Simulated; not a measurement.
# What PBEsol and r²SCAN cost for Ba7CoSn8O24

The system is a supercell of composition Ba7CoSn8O24 with a charge of −1 per cell. A run at the r²SCAN level (40 atoms, 1×1×1 shifted k mesh) finished in 32 s, on 8 threads of an AMD EPYC 9R45 (Zen 5). Every run below took under five minutes.

Cell: 40 atoms, edges of 8.244 Å, angles of 90°, 14.01 Å³ per atom. Single point with forces, populations, fields on a grid and analysis of states, run with an electronic-structure code. Settings: plane waves to 500 eV with PAW; a 1×1×1 shifted k mesh; spin-polarised; symmetry off. r²SCAN took 32 s on 8 threads of an AMD EPYC 9R45 (Zen 5). Result: gap 0.15 eV, net moment 2.00 μB.

Starting cell: 40 atoms, edges of 8.244 Å, angles of 90°, 14.01 Å³ per atom. Its atoms' positions may differ from those above. Relaxation of the atoms, computed with an electronic-structure code. Further output: populations. Settings: plane waves to 420 eV with PAW; a 1×1×1 shifted k mesh; spin-polarised; symmetry off. PBEsol took 85 s on 8 threads of an AMD EPYC 9R45 (Zen 5). Result: gap 0.07 eV, net moment 2.05 μB.

The r²SCAN run was launched with `dft run in.yaml --threads 8 --pin off --max-ram 15200MiB --runs-dir r --events-out ev --progress --plain`.

Times are wall-clock times, each measured once on a host shared with other jobs, which makes it rough. The program was a development build of December 2026, and later builds may differ in speed. With spin, its times can include a search for a lower state. Gaps lie between the cell's highest filled and lowest empty level on the k mesh. The 1×1×1 mesh is coarse, and a denser one would cost more. The results hold for the settings shown, and need not be converged.
